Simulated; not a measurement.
# BSiH3O2: results and run times by method

BSiH3O2 has 7 atoms, and is taken here with a charge of −1 and with spin multiplicity 2. A run at the r²SCAN50-D3(BJ)/def2-TZVPP level (177 basis functions) needed 41 s, on 2 threads of an Arm Neoverse V1. Every run below took under a minute.

Neighbour distances include: Si–O 1.74 Å, B–Si 1.90 Å, B–O 1.34 to 1.35 Å, Si–H 1.48 Å. Single point, run with an electronic-structure code. Settings: 6-31G (46 functions); unrestricted; density fitting. B2GP-PLYP (8 frozen orbitals) took 1.4 s on 2 threads of an Arm Neoverse V1. Result: energy −466.00604 hartree.

Another geometry was used too. Neighbour distances include: Si–O 2.12 Å, B–Si 2.43 Å, B–O 1.20 to 1.51 Å, Si–H 1.26 to 1.35 Å. The geometry need not be a minimum. Single point with forces, run with an electronic-structure code. Settings: def2-TZVPP (177 functions); unrestricted. r²SCAN50-D3(BJ) took 41 s on 2 threads of an Arm Neoverse V1. Result: energy −466.42777 hartree.

The r²SCAN50-D3(BJ)/def2-TZVPP run was launched with `dft run in.yaml --threads 2 --pin off --events-out ev --progress --plain --max-ram 4352MiB`.

Each time is the wall time of a single run on a shared host, where other jobs can slow it. The program was a development build of December 2026, and later builds may differ in speed. Unless noted, its times include a search for a lower state from other starts. The results hold for the settings shown, and need not be converged.
